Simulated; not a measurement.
# What LDA and CCSD(T) cost for C2H5NSiZn

C2H5NSiZn (SMILES N=C=[CH][Zn][SiH3]) has 10 atoms, and is taken here as neutral and with spin multiplicity 1. A run at the CCSD(T)/def2-TZVPP level (269 basis functions) took 4.1 min, on 4 threads of an Arm Neoverse V1. Every run below took under five minutes.

Neighbour distances include: Zn–Si 2.36 Å, Zn–C 1.92 Å, C–N 1.22 Å, C–C 1.30 Å. Single points, computed with an electronic-structure code. Each one ran with 4 threads of an Arm Neoverse V1.

| Method | Basis | Energy (hartree) | Correlation energy (hartree) | HOMO–LUMO gap (eV) | Dipole (D) | Wall time | Notes |
| --- | --- | --- | --- | --- | --- | --- | --- |
| LDA | def2-TZVPP (269 functions) | −2197.64075 | – | 3.83 | – | 1.4 s |  |
| revPBE-D4 | def2-TZVPP (269 functions) | −2202.68381 | – | 3.89 | – | 2.3 s |  |
| B97M-V | def2-TZVPP (269 functions) | −2202.43848 | – | 4.14 | – | 11 s |  |
| r²SCAN-D4 | def2-TZVPP (269 functions) | −2202.75852 | – | 4.28 | 1.44 | 6.0 s | also forces |
| HF | cc-pVDZ (128 functions) | −2199.82486 | – | – | 1.67 | 2.1 s | also forces |
| HSE06-D4 | def2-TZVPP (269 functions) | −2202.33080 | – | 4.97 | – | 4.6 s |  |
| PBE0-D4 | def2-TZVPP (269 functions) | −2202.34667 | – | 5.73 | – | 4.0 s |  |
| r²SCANh-D4 | def2-TZVPP (269 functions) | −2202.73190 | – | 4.97 | – | 7.0 s |  |
| B2PLYP | def2-TZVPP (269 functions) | −2202.35856 | – | – | – | 7.5 s | 17 frozen orbitals |
| MP2 | def2-QZVPP (491 functions) | −2201.11755 | −1.22288 | – | – | 26 s | 17 frozen orbitals |
| RPA@PBE | def2-TZVPP (269 functions) | −2201.45493 | −1.70243 | – | – | 7.0 s | 17 frozen orbitals |
| CCSD(T) | def2-TZVPP (269 functions) | −2201.01638 | −1.17737 | – | – | 4.1 min | 17 frozen orbitals |

On like hardware and at like settings, B2PLYP/def2-TZVPP took about 5.2 times as long as LDA/def2-TZVPP, RPA@PBE/def2-TZVPP about 4.8 times and CCSD(T)/def2-TZVPP about 170 times. No ratio to LDA/def2-TZVPP is drawn for r²SCAN-D4/def2-TZVPP or MP2/def2-QZVPP, since the runs differ in settings.

The CCSD(T)/def2-TZVPP run was launched with `dft run in.yaml --threads 4 --pin off --events-out ev --progress --plain --max-ram 10444MiB`.

Times are wall-clock times, each measured once on a host shared with other jobs, which makes it rough. The program was a development build of December 2026, and later builds may differ in speed. Unless noted, its times include a search for a lower state from other starts. Results belong to these settings; their convergence is not shown here.
